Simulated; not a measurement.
# K5AuAs2: results and run times by method

The system is a crystal of composition K5AuAs2. A run at the PBE0 level (16 atoms, 6×6×2 k mesh) finished in 10 min, on 6 threads of an Intel Xeon Platinum 8259CL (Cascade Lake).

Cell: 16 atoms, space group P6_3/mmc, edges of 5.725, 5.725 and 19.292 Å, angles of 90°, 90° and 120°, 34.22 Å³ per atom. Single points with forces, stress, DOS, Bader charges, populations and fields on a grid, run with an electronic-structure code. Settings: a 6×6×2 k mesh; no spin polarisation. Each run used 6 threads of an Intel Xeon Platinum 8259CL (Cascade Lake).

| Method | Basis | Gap (eV) | Pressure (GPa) | Largest force (eV/Å) | Wall time | Notes |
| --- | --- | --- | --- | --- | --- | --- |
| r²SCAN | PAW (an earlier set), 500 eV | 0.74 | 0.0 | 0.005 | 2.0 min | also bands on a path |
| PBE0 | PAW (an earlier set), 420 eV | 1.60 | 0.3 | 0.049 | 10 min |  |

No ratio is drawn from the two times, since the runs differ in settings.

Starting cell: 16 atoms, space group P6_3/mmc, edges of 5.730, 5.730 and 19.216 Å, angles of 90°, 90° and 120°, 34.15 Å³ per atom. Relaxation of cell and atoms, run with an electronic-structure code. Settings: plane waves to 500 eV with PAW (an earlier set); a 6×6×2 k mesh; no spin polarisation. r²SCAN took 1.8 min on 6 threads of an Intel Xeon Platinum 8259CL (Cascade Lake). Result: relaxed volume 34.22 Å³/atom, gap 0.74 eV.

The PBE0 run was launched with `dft run input.yaml --threads 6 --pin off --max-ram 14336MiB --backend cpu --events-out ev --progress --plain --runs-dir out`.

Times are wall-clock times, each measured once on a host shared with other jobs, which makes it rough. The program was a development build of December 2026, and later builds may differ in speed. Gaps are read on the k mesh, which can miss the band edges. The results hold for the settings shown, and need not be converged.
